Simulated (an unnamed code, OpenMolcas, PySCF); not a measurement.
Timings for C2HCl2Si: PBE, CCSD(T) and more

C2HCl2Si (SMILES C#C[Si](Cl)Cl) has 6 atoms, and is taken here as neutral and with spin multiplicity 2. A run at the CCSD(T)/def2-TZVPP level (202 basis functions) took 3.2 min in the unnamed code, on 4 threads of an Arm Neoverse V2.

Neighbour distances: Si–Cl 2.04 Å, Si–C 1.80 Å, C–C 1.21 Å, C–H 1.07 Å. Single points, computed with the unnamed code. Settings: unrestricted.

Method     Basis                       Energy (hartree)  Correlation energy (hartree)  Dipole (D)  Wall time  Hardware                    Notes
BLYP-D4    def2-TZVPP (202 functions)  −1286.75753       –                             –           2.5 s      4 threads, Arm Neoverse V2
revPBE-D4  def2-TZVPP (202 functions)  −1286.54188       –                             –           2.5 s      4 threads, Arm Neoverse V2
B97M-V     def2-TZVPP (202 functions)  −1286.46177       –                             –           12 s       4 threads, Arm Neoverse V2
r²SCAN-D4  def2-TZVPP (202 functions)  −1286.64406       –                             1.79        7.0 s      4 threads, Arm Neoverse V2  also forces
HF         cc-pVDZ (87 functions)      −1284.27245       –                             –           9.6 s      1 thread, Arm Neoverse V2
HSE06-D4   def2-TZVPP (202 functions)  −1286.23141       –                             –           5.0 s      4 threads, Arm Neoverse V2
PBE0-D4    def2-TZVPP (202 functions)  −1286.25756       –                             –           4.3 s      4 threads, Arm Neoverse V2
ωB97X-V    def2-TZVPP (202 functions)  −1286.55805       –                             –           10 s       4 threads, Arm Neoverse V2
PBE-QIDH   def2-TZVPP (202 functions)  −1285.98427       –                             –           9.5 s      4 threads, Arm Neoverse V2  17 frozen orbitals
MP2        def2-QZVPP (354 functions)  −1285.19503       −0.82525                      –           36 s       4 threads, Arm Neoverse V2  17 frozen orbitals
RPA@PBE    def2-TZVPP (202 functions)  −1285.52019       −1.24821                      –           4.3 s      4 threads, Arm Neoverse V2  17 frozen orbitals
CCSD(T)    def2-TZVPP (202 functions)  −1285.17547       −0.84301                      –           3.2 min    4 threads, Arm Neoverse V2  17 frozen orbitals

No ratio to BLYP-D4/def2-TZVPP is drawn for the higher levels, because of different settings or searches for a lower state.

The geometry is the same as above. Single points, computed with PySCF 2.14.0. Settings: cc-pVDZ (87 functions); unrestricted. Hardware for each run: 1 thread of an Arm Neoverse V1.

Method   Energy (hartree)  Correlation energy (hartree)  Dipole (D)  Notes
PBE      −1286.08080       –                             1.76
r²SCAN   −1286.57738       –                             1.94
PBE0     −1286.18943       –                             1.97
B2PLYP   −1286.20915       –                             –           17 frozen orbitals
CCSD(T)  −1284.91531       −0.64286                      –           17 frozen orbitals

The geometry is the same as above. Single points, run with OpenMolcas 26.06. Settings: cc-pVDZ (87 functions). Each one ran with 1 thread of an Intel Xeon 6975P-C (Granite Rapids).

Method   Energy (hartree)  Dipole (D)  Notes
PBE      −1286.08080       1.76        unrestricted; also forces
r²SCAN   −1286.57734       1.93        unrestricted
HF       −1284.27245       2.37        unrestricted; also forces
PBE0     −1286.18943       1.97        unrestricted; also forces
CCSD(T)  −1284.91537       –           17 frozen orbitals; restricted open-shell

With matching settings and hardware, PBE0 took about as long as PBE. No ratio to PBE is drawn for r²SCAN or CCSD(T), since the runs differ in settings.

The CCSD(T)/def2-TZVPP run was launched with:
    dft run in.yaml --threads 4 --pin off --events-out ev --progress --plain --max-ram 10444MiB

Each time is the wall time of a single run on a shared host, where other jobs can slow it. The unnamed code was a development build of December 2026, and later builds may differ in speed. Unless noted, its times include a search for a lower state from other starts. The results hold for the settings shown, and need not be converged.
